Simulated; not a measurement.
# ZnGeSi2H2 at 2 levels of theory: results, times and hardware

ZnGeSi2H2 has 6 atoms, and is taken here as neutral and with spin multiplicity 1. A run at the r²SCAN-D4/def2-SVP level (109 basis functions) took 3.3 s, on 2 threads of an Arm Neoverse V2.

Neighbour distances include: Ge–Si 2.32 to 2.33 Å, Zn–Si 2.39 to 2.49 Å, Si–Si 2.75 Å, Zn–H 1.57 Å. Single points, computed with an electronic-structure code. Each one ran with 2 threads of an Arm Neoverse V2.

| Method | Basis | Energy (hartree) | HOMO–LUMO gap (eV) | Wall time | Notes |
| --- | --- | --- | --- | --- | --- |
| r²SCAN-D4 | def2-SVP (109 functions) | −4435.74191 | 1.30 | 3.3 s | no search from other starts |
| HF | STO-3G (56 functions) | −4381.21840 | – | 3.9 s |  |

No ratio is drawn from the two times, since the runs differ in settings.

The r²SCAN-D4/def2-SVP run was launched with `dft run input.yaml --threads 2 --pin off --max-ram 4350MiB --events-out events.jsonl --progress --plain --runs-dir runs`.

Times are wall-clock times, each measured once on a shared host, where other jobs can slow it. The program was a development build of December 2026, and later builds may differ in speed. Unless noted, its times include a search for a lower state from other starts. The results hold for the settings shown, and need not be converged.
